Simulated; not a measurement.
# GeSi7O15 at 4 levels of theory: results, times and hardware

The system is a supercell of composition GeSi7O15. A run at the HSE06 level (23 atoms, 1×1×1 shifted k mesh) finished in 11 s, on 8 threads of an Arm Neoverse V1.

Cell: 23 atoms, edges of 8.726, 8.726 and 7.186 Å, angles of 65.7°, 65.7° and 48.6°, 15.93 Å³ per atom. Single points with forces, computed with an electronic-structure code. Settings: no spin polarisation. Each run used 8 threads of an Arm Neoverse V1.
- LDA (plane waves to 420 eV with PAW (an earlier set); 1×1×1 shifted mesh): 1.4 s; gap 5.48 eV, largest force 0.554 eV/Å
- PBE (plane waves to 420 eV with PAW (an earlier set); 2×2×2 shifted mesh): 3.2 s; gap 5.58 eV, largest force 0.048 eV/Å
- r²SCAN (plane waves to 500 eV with PAW (an earlier set); 1×1×1 shifted mesh): 2.9 s; gap 6.25 eV, largest force 0.468 eV/Å
- HSE06 (plane waves to 420 eV with PAW (an earlier set); 1×1×1 shifted mesh): 11 s; gap 7.23 eV, largest force 0.616 eV/Å

With matching settings and hardware, HSE06 took about 7.8 times as long as LDA. No ratio to LDA is drawn for r²SCAN, since the runs differ in settings. From LDA to HSE06 the gap goes from 5.48 to 7.23 eV.

The HSE06 run was launched with `dft run input.yaml --threads 8 --pin off --max-ram 19783MiB --backend cpu --events-out ev --progress --plain --runs-dir out`.

Each time is the wall time of a single run on a host shared with other jobs, which makes it rough. The times of the program are those of a development build of December 2026. Gaps lie between the cell's highest filled and lowest empty level on the k mesh. The 1×1×1 mesh is coarse, and a denser one would cost more. The results hold for the settings shown, and need not be converged.
